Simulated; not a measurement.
# How long does CCSD(T) take for C5H3?

C5H3 has 8 atoms, and is taken here with a charge of −1 and with spin multiplicity 1. A run at the CCSD(T)/def2-TZVPPD level (236 basis functions) finished in 4.9 min, on 4 threads of an Arm Neoverse V2, building on an earlier run.

Neighbour distances: C–C 1.39 to 1.42 Å, C–H 1.09 Å. Single points, run with an electronic-structure code. Settings: no search from other starts. Each one ran with 4 threads of an Arm Neoverse V2.

| Method | Basis | Energy (hartree) | Correlation energy (hartree) | HOMO–LUMO gap (eV) | Wall time | Notes |
| --- | --- | --- | --- | --- | --- | --- |
| LDA | def2-TZVPD (212 functions) | −190.46426 | – | 1.33 | 1.0 s | started from an earlier run |
| PBE-D4 | def2-TZVPD (212 functions) | −191.99563 | – | 1.34 | 1.9 s | started from an earlier run; also forces |
| r²SCAN-D4 | def2-TZVPD (212 functions) | −192.11469 | – | 1.61 | 3.0 s | started from an earlier run |
| HF | STO-3G (28 functions) | −188.31172 | – | 10.81 | 0.10 s |  |
| HSE06-D4 | def2-TZVPD (212 functions) | −191.98205 | – | 2.36 | 2.2 s | started from an earlier run |
| PBE0-D4 | def2-TZVPD (212 functions) | −191.99282 | – | 3.12 | 2.7 s | started from an earlier run |
| B2PLYP | def2-TZVPD (212 functions) | −192.05848 | – | – | 4.0 s | 5 frozen orbitals; started from an earlier run |
| MP2 | def2-TZVPD (212 functions) | −191.74641 | −0.84058 | – | 4.1 s | 5 frozen orbitals; started from an earlier run |
| CCSD(T) | def2-TZVPPD (236 functions) | −191.80348 | −0.89677 | – | 4.9 min | 5 frozen orbitals; started from an earlier run |

No ratio to PBE-D4/def2-TZVPD is drawn for the higher levels, since the runs differ in settings. The highest filled level lies above zero in at least one run, where the extra charge is then held only by the finite basis.

The CCSD(T)/def2-TZVPPD run was launched with `dft run in.yaml --threads 4 --pin off --events-out ev --progress --plain --max-ram 4787MiB`.

Times are wall-clock times, each measured once on a host shared with other jobs, which makes it rough. The times of the program are those of a development build of December 2026. The results hold for the settings shown, and need not be converged.
